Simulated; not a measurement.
AsH2: results and run times by method

AsH2 has 3 atoms, and is taken here with a charge of −1 and with spin multiplicity 3, which need not be its ground state. A run at the CCSDTQ/aug-cc-pVDZ level (54 basis functions) finished in 47 s, on one NVIDIA H100 GPU and 2 threads of an AMD EPYC 7R13 (Zen 3).

Neighbour distances: As–H 1.54 Å. Single points, run with an electronic-structure code.

Method    Basis                        Energy (hartree)  Correlation energy (hartree)  Wall time  Hardware                                            Notes
PBE       aug-cc-pVTZ (105 functions)  −2236.72195       –                             20 s       1 × NVIDIA H100 + 2 threads, AMD EPYC 7R13 (Zen 3)  unrestricted
B97M-V    aug-cc-pVTZ (105 functions)  −2236.64900       –                             77 s       1 × NVIDIA H100 + 2 threads, AMD EPYC 7R13 (Zen 3)  unrestricted
r²SCAN    aug-cc-pVTZ (105 functions)  −2237.04957       –                             18 s       1 × NVIDIA H100 + 2 threads, AMD EPYC 7R13 (Zen 3)  unrestricted
HF        aug-cc-pVTZ (105 functions)  −2235.35618       –                             6.5 s      1 thread, AMD EPYC 7R13 (Zen 3)                     unrestricted
B3LYP     aug-cc-pVTZ (105 functions)  −2237.11041       –                             34 s       1 × NVIDIA H100 + 2 threads, AMD EPYC 7R13 (Zen 3)  unrestricted
PBE0      aug-cc-pVTZ (105 functions)  −2236.78773       –                             34 s       1 × NVIDIA H100 + 2 threads, AMD EPYC 7R13 (Zen 3)  unrestricted
ωB97M-V   aug-cc-pVTZ (105 functions)  −2236.91956       –                             20 s       1 × NVIDIA H100 + 2 threads, AMD EPYC 7R13 (Zen 3)  unrestricted
B2PLYP    aug-cc-pVTZ (105 functions)  −2236.64313       –                             32 s       1 × NVIDIA H100 + 2 threads, AMD EPYC 7R13 (Zen 3)  14 frozen orbitals; unrestricted
RPA@PBE   aug-cc-pVTZ (105 functions)  −2235.62020       −0.28598                      1.7 min    1 × NVIDIA H100 + 2 threads, AMD EPYC 7R13 (Zen 3)  14 frozen orbitals; unrestricted
CCSD(T)   aug-cc-pVTZ (105 functions)  −2235.52291       −0.16672                      71 s       1 × NVIDIA H100 + 2 threads, AMD EPYC 7R13 (Zen 3)  14 frozen orbitals; unrestricted
CCSDT(Q)  aug-cc-pVTZ (105 functions)  −2235.52411       −0.16793                      65 s       1 × NVIDIA H100 + 2 threads, AMD EPYC 7R13 (Zen 3)  14 frozen orbitals; unrestricted
CCSDTQ    aug-cc-pVDZ (54 functions)   −2235.42032       −0.14790                      47 s       1 × NVIDIA H100 + 2 threads, AMD EPYC 7R13 (Zen 3)  14 frozen orbitals; restricted open-shell

No ratio to PBE/aug-cc-pVTZ is drawn for the higher levels, because of different settings or searches for a lower state. The highest filled level lies above zero in at least one run, where the extra charge is then held only by the finite basis. CCSDT(Q)/aug-cc-pVTZ lies 1.20 millihartree below CCSD(T)/aug-cc-pVTZ.

The CCSDTQ/aug-cc-pVDZ run was launched with:
    dft run in.yaml --threads 2 --pin off --events-out ev --progress --plain --max-ram 24576MiB --backend cuda --devices 0, --max-vram 18GiB

Times are wall-clock times, each measured once on a host shared with other jobs, which makes it rough. Other jobs may have used the GPU too. The times of the program are those of a development build of December 2026. Unless noted, its times include a search for a lower state from other starts. The results hold for the settings shown, and need not be converged.
